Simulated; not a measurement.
# Cd4Te3S: results and run times by method

The system is a crystal of composition Cd4Te3S. A relaxation of cell and atoms at the r²SCAN level (8 atoms, 6×6×4 k mesh) finished in 6.9 min, on 4 threads of an Intel Xeon at 2.5 GHz (Skylake/Cascade Lake). Every run below took under ten minutes.

Starting cell: 8 atoms, space group Cm, edges of 4.522, 7.832 and 7.832 Å, angles of 99.6°, 90° and 106.8°, 32.69 Å³ per atom. Relaxations of cell and atoms, computed with an electronic-structure code. Settings: a 6×6×4 k mesh; no spin polarisation. Each run used 4 threads of an Intel Xeon at 2.5 GHz (Skylake/Cascade Lake).

| Method | Basis | Relaxed volume (Å³/atom) | Gap (eV) | Wall time |
| --- | --- | --- | --- | --- |
| PBE | PAW, 420 eV | 33.43 | 0.36 | 3.7 min |
| PBEsol | PAW, 420 eV | 31.54 | 0.37 | 3.6 min |
| r²SCAN | PAW, 500 eV | 32.53 | 0.86 | 6.9 min |

No ratio to PBE is drawn for r²SCAN, since the runs differ in settings.

The r²SCAN run was launched with `dft run input.yaml --threads 4 --pin off --max-ram 10240MiB --backend cpu --events-out ev --progress --plain --runs-dir out`.

Times are wall-clock times, each measured once on a shared host, where other jobs can slow it. The times of the program are those of a development build of December 2026. Gaps are read on the k mesh, which can miss the band edges. Results belong to these settings; their convergence is not shown here.
